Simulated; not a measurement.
# The cost of calculations on Al2SiH

Al2SiH has 4 atoms, and is taken here with a charge of +1 and with spin multiplicity 1. A run at the CCSDT(Q)/cc-pVTZ level (116 basis functions) needed 11 s, on one NVIDIA H100 GPU and 2 threads of an AMD EPYC 7R13 (Zen 3). Every run below took under five minutes.

Neighbour distances: Al–Si 2.29 to 2.31 Å, Al–Al 2.72 Å, Al–H 1.59 Å. Single points, run with an electronic-structure code. Settings: cc-pVTZ (116 functions).

| Method | Energy (hartree) | Correlation energy (hartree) | Wall time | Hardware | Notes |
| --- | --- | --- | --- | --- | --- |
| LDA | −771.37666 | – | 11 s | 1 thread, AMD EPYC 7R13 (Zen 3) | unrestricted |
| PBE | −774.22243 | – | 25 s | 1 thread, AMD EPYC 7R13 (Zen 3) | unrestricted |
| r²SCAN | −774.55527 | – | 79 s | 1 thread, AMD EPYC 7R13 (Zen 3) | unrestricted |
| HF | −773.06827 | – | 18 s | 1 thread, AMD EPYC 7R13 (Zen 3) | unrestricted |
| B3LYP | −774.69280 | – | 40 s | 1 thread, AMD EPYC 7R13 (Zen 3) | unrestricted |
| PBE0 | −774.28759 | – | 35 s | 1 thread, AMD EPYC 7R13 (Zen 3) | unrestricted |
| ωB97M-V | −774.58171 | – | 64 s | 1 thread, AMD EPYC 7R13 (Zen 3) | unrestricted |
| B2PLYP | −774.27740 | – | 47 s | 1 thread, AMD EPYC 7R13 (Zen 3) | 15 frozen orbitals; unrestricted |
| RPA@PBE | −773.45021 | −0.42816 | 34 s | 1 thread, AMD EPYC 7R13 (Zen 3) | 15 frozen orbitals; unrestricted |
| CCSD(T) | −773.31445 | −0.27836 | 9.5 s | 1 thread, AMD EPYC 7R13 (Zen 3) | 15 frozen orbitals |
| CCSDT(Q) | −773.31788 | −0.28179 | 11 s | 1 × NVIDIA H100 + 2 threads, AMD EPYC 7R13 (Zen 3) | 15 frozen orbitals |

No ratio to PBE is drawn for the higher levels, because of different hardware or settings or searches for a lower state. ⟨S²⟩ of the unrestricted determinant reaches 1.13, against 0.00 for a pure spin state. CCSDT(Q) lies 3.43 millihartree below CCSD(T).

The CCSDT(Q) run was launched with `dft run in.yaml --threads 2 --pin off --events-out ev --progress --plain --max-ram 24576MiB --backend cuda --devices 0, --max-vram 18GiB`.

Each time is the wall time of a single run on a host shared with other jobs, which makes it rough. Other jobs may have used the GPU too. The times of the program are those of a development build of December 2026. Unless noted, its times include a search for a lower state from other starts. The results hold for the settings shown, and need not be converged.
